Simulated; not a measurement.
# VCl3 at 11 levels of theory: results, times and hardware

VCl3 has 4 atoms, and is taken here as neutral and with spin multiplicity 3, which need not be its ground state. A run at the CCSD(T)/def2-TZVP level (156 basis functions) finished in 72 s, on 2 threads of an AMD EPYC 9R45 (Zen 5), building on an earlier run.

Neighbour distances: V–Cl 2.15 to 2.16 Å. Single points, run with an electronic-structure code. Settings: def2-TZVP (156 functions); unrestricted; no search from other starts; started from an earlier run. Hardware for each run: 2 threads of an AMD EPYC 9R45 (Zen 5).

| Method | Energy (hartree) | Correlation energy (hartree) | Wall time | Notes |
| --- | --- | --- | --- | --- |
| LDA | −2318.22420 | – | 2.2 s |  |
| BLYP-D4 | −2324.86385 | – | 4.4 s |  |
| B97M-V | −2324.22662 | – | 20 s |  |
| r²SCAN-D4 | −2324.70538 | – | 9.5 s |  |
| HF | −2321.60989 | – | 4.0 s |  |
| B3LYP-D4 | −2324.88241 | – | 8.5 s |  |
| PBE0-D4 | −2324.15120 | – | 5.5 s |  |
| ωB97M-V | −2324.67198 | – | 36 s |  |
| PBE-QIDH | −2323.74233 | – | 10 s | 20 frozen orbitals |
| RPA@PBE | −2322.99158 | −1.51287 | 3.1 s | 20 frozen orbitals |
| CCSD(T) | −2322.60432 | −0.99443 | 72 s | 20 frozen orbitals |

No ratio to LDA is drawn for the higher levels, because of different settings or a start from an earlier run.

The CCSD(T) run was launched with `dft run in.yaml --threads 2 --pin off --events-out ev --progress --plain --max-ram 4352MiB`.

Times are wall-clock times, each measured once on a host shared with other jobs, which makes it rough. The times of the program are those of a development build of December 2026. The results hold for the settings shown, and need not be converged.
